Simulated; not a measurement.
# Timings for Sr2Pb: PBE and r²SCAN

The system is a crystal of composition Sr2Pb. A relaxation of cell and atoms at the r²SCAN level (12 atoms, 4×8×4 k mesh) finished in 3.2 min, on 4 threads of an Arm Neoverse V1. Every run below took under ten minutes.

Starting cell: 12 atoms, space group Pnma, edges of 8.518, 5.441 and 10.153 Å, angles of 90°, 39.21 Å³ per atom. Relaxations of cell and atoms, run with an electronic-structure code. Settings: a 4×8×4 k mesh; no spin polarisation.
- PBE (plane waves to 420 eV with PAW; also fields on a grid): 8.8 min on 1 thread of an Arm Neoverse V1; relaxed volume 39.88 Å³/atom, gap 0.05 eV
- r²SCAN (plane waves to 500 eV with PAW): 3.2 min on 4 threads of an Arm Neoverse V1; relaxed volume 39.12 Å³/atom, gap 0.39 eV

No ratio is drawn from the two times, since the runs differ in hardware and settings.

The r²SCAN run was launched with `dft run input.yaml --threads 4 --pin off --max-ram 8192MiB --backend cpu --events-out ev --progress --plain --runs-dir out`.

Times are wall-clock times, each measured once on a host shared with other jobs, which makes it rough. The program was a development build of December 2026, and later builds may differ in speed. Gaps are read on the k mesh, which can miss the band edges. Results belong to these settings; their convergence is not shown here.
